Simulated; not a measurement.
C10H20: results and run times by method

C10H20 (SMILES C=CCCCCCCCC) has 30 atoms, and is taken here as neutral and with spin multiplicity 3, which need not be its ground state. A run at the PBE0-D4/def2-TZVP level (430 basis functions) took 48 s, on 4 threads of an Arm Neoverse V1.

Neighbour distances: C–C 1.34 to 1.54 Å, C–H 1.10 to 1.11 Å. Single points, run with an electronic-structure code. Settings: def2-TZVP (430 functions); unrestricted; no search from other starts. Each one ran with 4 threads of an Arm Neoverse V1.

Method   Energy (hartree)  Wall time  Notes
PBE-D4   −392.52872        18 s       started from an earlier run
PBE0-D4  −392.60446        48 s

No ratio is drawn from the two times, since the runs differ in settings.

The PBE0-D4 run was launched with:
    dft run in.yaml --threads 4 --pin off --events-out ev --progress --plain --max-ram 6963MiB

Times are wall-clock times, each measured once on a shared host, where other jobs can slow it. The program was a development build of December 2026, and later builds may differ in speed. Results belong to these settings; their convergence is not shown here.
